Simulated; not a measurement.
# Timings for C5H5BrN2: r²SCAN, CCSD(T) and more

C5H5BrN2 (SMILES C=Cc1cc(Br)n[nH]1) has 13 atoms, and is taken here as neutral and with spin multiplicity 1. A run at the CCSD(T)/def2-SVP level (155 basis functions) took 4.5 min, on 2 threads of an AMD EPYC (Zen 3). Every run below took under five minutes.

Neighbour distances include: C–Br 1.88 Å, N–N 1.34 Å, C–N 1.32 to 1.37 Å, C–C 1.34 to 1.45 Å. Single points, computed with an electronic-structure code. Each one ran with 2 threads of an AMD EPYC (Zen 3).

| Method | Basis | Energy (hartree) | Correlation energy (hartree) | Wall time | Notes |
| --- | --- | --- | --- | --- | --- |
| MP2 | def2-TZVPP (335 functions) | −2875.09278 | −1.47192 | 73 s | 16 frozen orbitals |
| CCSD(T) | def2-SVP (155 functions) | −2874.26268 | −1.29589 | 4.5 min | 16 frozen orbitals |

No ratio is drawn from the two times, since the runs differ in settings.

Another geometry was used too. Neighbour distances include: C–Br 1.87 Å, N–N 1.33 Å, C–N 1.32 to 1.36 Å, C–C 1.33 to 1.44 Å. Single point, run with an electronic-structure code. Settings: def2-SVP (155 functions); no search from other starts. r²SCAN-D4 took 8.7 s on 2 threads of an AMD EPYC (Zen 3). Result: energy −2876.44634 hartree, HOMO–LUMO gap 4.03 eV.

The CCSD(T)/def2-SVP run was launched with `dft run input.yaml --threads 2 --pin off --max-ram 5220MiB --events-out events.jsonl --progress --plain --runs-dir runs`.

Each time is the wall time of a single run on a shared host, where other jobs can slow it. The times of the program are those of a development build of December 2026. Unless noted, its times include a search for a lower state from other starts. Results belong to these settings; their convergence is not shown here.
